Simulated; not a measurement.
# What PBE and CCSD(T) cost for TiSiNH5Cl4

TiSiNH5Cl4 has 12 atoms, and is taken here as neutral and with spin multiplicity 1. A run at the CCSD(T)/def2-TZVPP level needed 17 s, on one NVIDIA H100 GPU and 2 threads of an AMD EPYC 7R13 (Zen 3).

Neighbour distances include: Ti–Cl 2.16 to 2.87 Å, Ti–Si 3.27 Å, Ti–N 1.95 Å, Si–N 1.78 Å. The geometry comes from a search for a transition state. Single points, computed with an electronic-structure code. Settings: def2-TZVPP.

| Method | Energy (hartree) | Dipole (D) | Wall time | Hardware | Notes |
| --- | --- | --- | --- | --- | --- |
| LDA | −3028.28630 | 3.28 | 2.6 s | 8 threads, Intel Xeon Platinum 8488C (Sapphire Rapids) | also forces |
| PBE-D4 | −3036.71098 | 3.22 | 3.5 s | 8 threads, Intel Xeon Platinum 8488C (Sapphire Rapids) | also forces |
| B97M-V | −3037.10758 | 3.20 | 9.1 s | 8 threads, Intel Xeon Platinum 8488C (Sapphire Rapids) | also forces |
| r²SCAN-D4 | −3037.68766 | 3.34 | 5.4 s | 8 threads, Intel Xeon Platinum 8488C (Sapphire Rapids) | also forces |
| B3LYP-D4 | −3037.99736 | 3.33 | 8.3 s | 8 threads, Intel Xeon Platinum 8488C (Sapphire Rapids) | also forces |
| PBE0-D4 | −3036.88537 | 3.36 | 7.8 s | 8 threads, Intel Xeon Platinum 8488C (Sapphire Rapids) | also forces |
| ωB97M-V | −3037.65896 | 3.32 | 14 s | 8 threads, Intel Xeon Platinum 8488C (Sapphire Rapids) | also forces |
| PBE-QIDH | −3036.33458 | – | 8.9 s | 8 threads, Intel Xeon Platinum 8488C (Sapphire Rapids) |  |
| MP2 | −3034.58434 | – | 7.4 s | 8 threads, Intel Xeon Platinum 8488C (Sapphire Rapids) |  |
| CCSD(T) | −3034.73614 | – | 17 s | 1 × NVIDIA H100 + 2 threads, AMD EPYC 7R13 (Zen 3) |  |

At the same numerical settings on the same kind of machine, r²SCAN-D4 took about 1.6 times as long as PBE-D4, and ωB97M-V about 4.1 times. No ratio to PBE-D4 is drawn for PBE-QIDH, MP2 or CCSD(T), since the runs differ in hardware or settings.

The MP2 run was launched with `dft run input.yaml --threads 8 --pin off --max-ram 18432MiB --backend cpu --events-out ev --progress --plain --runs-dir out`.

Each time is the wall time of a single run on a host shared with other jobs, which makes it rough. Other jobs may have used the GPU too. The times of the program are those of a development build of December 2026. Unless noted, its times include a search for a lower state from other starts. Results belong to these settings; their convergence is not shown here.
